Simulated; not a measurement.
RuSi17N24 at 3 levels of theory: results, times and hardware

The system is a supercell of composition RuSi17N24 with a charge of +1 per cell. A run at the HSE06 level (42 atoms, 1×1×1 shifted k mesh) finished in 35 s, on 8 threads of an Intel Xeon 6975P-C (Granite Rapids), building on an earlier run. Every run below took under a minute.

Cell: 42 atoms, edges of 7.663, 7.663 and 8.778 Å, angles of 90°, 90° and 120°, 10.63 Å³ per atom. Single points with forces, computed with an electronic-structure code. Settings: spin-polarised; total moment held. Hardware for each run: 8 threads of an Intel Xeon 6975P-C (Granite Rapids).

Method  Basis                         k mesh         Gap (eV)  Largest force (eV/Å)  Net moment (μB)  Wall time  Notes
PBE     PAW (an earlier set), 420 eV  2×2×2 shifted  0.56      0.183                 1.00             9.2 s      started from an earlier run; also populations, field gradients and analysis of states
r²SCAN  PAW (an earlier set), 500 eV  1×1×1 shifted  0.83      0.187                 1.00             8.3 s
HSE06   PAW (an earlier set), 420 eV  1×1×1 shifted  1.99      0.590                 1.00             35 s       started from an earlier run; also populations, field gradients and analysis of states

No ratio to PBE is drawn for r²SCAN or HSE06, since the runs differ in settings.

The HSE06 run was launched with:
    dft run input.yaml --threads 8 --pin off --max-ram 18841MiB --backend cpu --events-out ev --progress --plain --runs-dir out

Each time is the wall time of a single run on a shared host, where other jobs can slow it. The program was a development build of December 2026, and later builds may differ in speed. With spin, its times can include a search for a lower state. Gaps lie between the cell's highest filled and lowest empty level on the k mesh. The 1×1×1 mesh is coarse, and a denser one would cost more. The results hold for the settings shown, and need not be converged.
